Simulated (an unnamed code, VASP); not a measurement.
# How long does r²SCAN take for Mo2Se3S?

The system is a crystal of composition Mo2Se3S. A relaxation of cell and atoms at the r²SCAN+rVV10 level (6 atoms, 6×6×6 k mesh) finished in 60 min in VASP, with 1 MPI rank on an AMD EPYC (Zen 5).

Starting cell: 6 atoms, space group R-3m, edges of 4.935 Å, angles of 90.2°, 20.03 Å³ per atom. Relaxation of cell and atoms, run with VASP 6.6.1. Settings: plane waves to 550 eV with PAW (Mo_sv, S, Se); a 6×6×6 k mesh; no spin polarisation. r²SCAN+rVV10 took 60 min with 1 MPI rank on an AMD EPYC (Zen 5). Result: relaxed volume 20.91 Å³/atom, no gap.

The time of r²SCAN+rVV10 includes a first relaxation with PBE, which took 9.0 min.

Starting cell: 6 atoms, space group R-3m, edges of 6.140 Å, angles of 61.5°, 28.18 Å³ per atom. Relaxation of cell and atoms, run with the unnamed code. Settings: plane waves to 420 eV with PAW; a 4×4×4 k mesh; no spin polarisation; PBEsol. Result: relaxed volume 20.04 Å³/atom, no gap.

Each step of the r²SCAN+rVV10 run was launched with `mpirun -np 1 vasp_std > vasp.out`.

Times are wall-clock times, each measured once on a host shared with other jobs, which makes it rough. The results hold for the settings shown, and need not be converged.
